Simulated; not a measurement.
# The cost of calculations on CClF2Sn

CClF2Sn (SMILES [F][Sn]([F])=[C-]Cl) has 5 atoms, and is taken here with a charge of −1 and with spin multiplicity 1. A run at the r²SCAN-D4/def2-SVPD level (125 basis functions) needed 3.0 s, on 2 threads of an Arm Neoverse V1. Every run below took under ten seconds.

Neighbour distances: Sn–F 2.21 to 2.25 Å, Sn–C 2.17 Å, C–Cl 1.73 Å. Single points, computed with an electronic-structure code. Hardware for each run: 2 threads of an Arm Neoverse V1.
- r²SCAN-D4 (def2-SVPD, 125 functions; no search from other starts; core potential): 3.0 s; energy −911.92221 hartree
- HF (STO-3G, 51 functions): 0.66 s; energy −6650.96969 hartree

No cost ratio is given, since the runs differ in settings.

The r²SCAN-D4/def2-SVPD run was launched with `dft run input.yaml --threads 2 --pin off --max-ram 4350MiB --events-out events.jsonl --progress --plain --runs-dir runs`.

Times are wall-clock times, each measured once on a host shared with other jobs, which makes it rough. The program was a development build of December 2026, and later builds may differ in speed. Unless noted, its times include a search for a lower state from other starts. The results hold for the settings shown, and need not be converged.
